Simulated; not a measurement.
The cost of calculations on Zn3H12O3

Zn3H12O3 has 18 atoms, and is taken here with a charge of +1 and with spin multiplicity 2. A run at the PBE0-D4/def2-TZVP level (309 basis functions) finished in 13 s, on 4 threads of an Intel Xeon 6975P-C (Granite Rapids).

Neighbour distances: Zn–H 1.58 Å, O–H 0.98 Å. No bond of normal length joins its 6 pieces, which come within 2.35 Å. Single points, run with an electronic-structure code. Settings: def2-TZVP (309 functions); unrestricted; no search from other starts. Each run used 4 threads of an Intel Xeon 6975P-C (Granite Rapids).

Method   Energy (hartree)  Wall time  Notes
PBE-D4   −5569.75382       5.5 s      started from an earlier run
PBE0-D4  −5569.79211       13 s

No cost ratio is given, since the runs differ in settings.

The PBE0-D4 run was launched with:
    dft run in.yaml --threads 4 --pin off --events-out ev --progress --plain --max-ram 4787MiB

Each time is the wall time of a single run on a shared host, where other jobs can slow it. The times of the program are those of a development build of December 2026. Results belong to these settings; their convergence is not shown here.
